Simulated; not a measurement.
# Timings for SiN2HF2: r²SCAN, MP2 and more

SiN2HF2 (SMILES [N]=N[SiH](F)F) has 6 atoms, and is taken here as neutral and with spin multiplicity 2. A run at the MP2/def2-TZVPP level (180 basis functions) finished in 13 s, on 1 thread of an Intel Xeon 6975P-C (Granite Rapids). Every run below took under a minute.

Neighbour distances: Si–F 1.60 Å, Si–N 1.80 Å, N–N 1.18 Å, Si–H 1.47 Å. Single points, run with an electronic-structure code. Settings: unrestricted. Each run used 1 thread of an Intel Xeon 6975P-C (Granite Rapids).

| Method | Basis | Energy (hartree) | Correlation energy (hartree) | Dipole (D) | Wall time | Notes |
| --- | --- | --- | --- | --- | --- | --- |
| PBE0 | def2-TZVPD (206 functions) | −599.08277 | – | 1.65 | 14 s | also forces |
| MP2 | def2-TZVPP (180 functions) | −598.51629 | −0.96268 | – | 13 s | 9 frozen orbitals |
| CCSD(T) | def2-SVP (79 functions) | −597.83674 | −0.79204 | – | 15 s | 9 frozen orbitals |

No ratio to PBE0/def2-TZVPD is drawn for MP2/def2-TZVPP or CCSD(T)/def2-SVP, since the runs differ in settings.

Another geometry was used too. Neighbour distances: Si–F 1.59 Å, Si–N 1.73 Å, N–N 1.16 Å, Si–H 1.44 Å. Single point, run with an electronic-structure code. Settings: def2-SVP (79 functions); unrestricted; no search from other starts. r²SCAN-D4 took 2.9 s on 1 thread of an Intel Xeon 6975P-C (Granite Rapids). Result: energy −598.85028 hartree.

The MP2/def2-TZVPP run was launched with `dft run input.yaml --threads 1 --pin off --max-ram 2610MiB --events-out events.jsonl --progress --plain --runs-dir runs`.

Each time is the wall time of a single run on a host shared with other jobs, which makes it rough. The program was a development build of December 2026, and later builds may differ in speed. Unless noted, its times include a search for a lower state from other starts. Results belong to these settings; their convergence is not shown here.
